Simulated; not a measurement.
How long does r²SCAN take for La3Ni2O7?

The system is a periodic cell of composition La3Ni2O7. A run at the r²SCAN+U level (24 atoms, 4×4×4 k mesh) finished in 16 s, on 6 threads of an AMD EPYC 9R45 (Zen 5).

Cell: 24 atoms, space group Cmcm, edges of 10.615, 10.615 and 5.393 Å, angles of 90°, 90° and 29.7°, 12.56 Å³ per atom. Single points with forces and stress, run with an electronic-structure code. Settings: a 4×4×4 k mesh.

Method    Basis                         Gap (eV)  Pressure (GPa)  Largest force (eV/Å)  Wall time  Hardware                          Notes
PBE       PAW, 420 eV                   none      0.6             0.849                 21 min     4 threads, Arm Neoverse V1        spin-polarised; also populations
r²SCAN+U  PAW (an earlier set), 500 eV  none      −2.7            0.888                 16 s       6 threads, AMD EPYC 9R45 (Zen 5)  U = 2.5 eV on Ni; no spin polarisation

No cost ratio is given, since the runs differ in hardware and settings. The forces show that the atoms are well away from equilibrium.

The r²SCAN+U run was launched with:
    dft run input.yaml --threads 6 --pin off --max-ram 14336MiB --backend cpu --events-out ev --progress --plain --runs-dir out

Each time is the wall time of a single run on a host shared with other jobs, which makes it rough. The times of the program are those of a development build of December 2026. With spin, its times can include a search for a lower state. Some runs may not have reached the lowest state. Results belong to these settings; their convergence is not shown here.
